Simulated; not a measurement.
# Timings for RhN: PBE and r²SCAN

The system is a crystal of composition RhN. A run at the r²SCAN level (4 atoms, 12×12×6 k mesh) took 35 s, on 1 thread of an Arm Neoverse N1.

Cell: 4 atoms, space group P6_3mc, edges of 3.123, 3.123 and 5.771 Å, angles of 90°, 90° and 120°, 12.19 Å³ per atom. Single points with forces and stress, run with an electronic-structure code. Settings: a 12×12×6 k mesh; no spin polarisation. Each one ran with 1 thread of an Arm Neoverse N1.

| Method | Basis | Gap (eV) | Pressure (GPa) | Largest force (eV/Å) | Wall time | Notes |
| --- | --- | --- | --- | --- | --- | --- |
| PBE | PAW, 420 eV | none | 0.0 | 0.000 | 2.0 min | also bands on a path, DOS, Bader charges, populations and fields on a grid |
| r²SCAN | PAW, 500 eV | none | −3.9 | 0.070 | 35 s |  |

No ratio is drawn from the two times, since the runs differ in settings.

The r²SCAN run was launched with `dft run input.yaml --threads 1 --pin off --max-ram 2560MiB --backend cpu --events-out ev --progress --plain --runs-dir out`.

Times are wall-clock times, each measured once on a host shared with other jobs, which makes it rough. The program was a development build of December 2026, and later builds may differ in speed. Results belong to these settings; their convergence is not shown here.
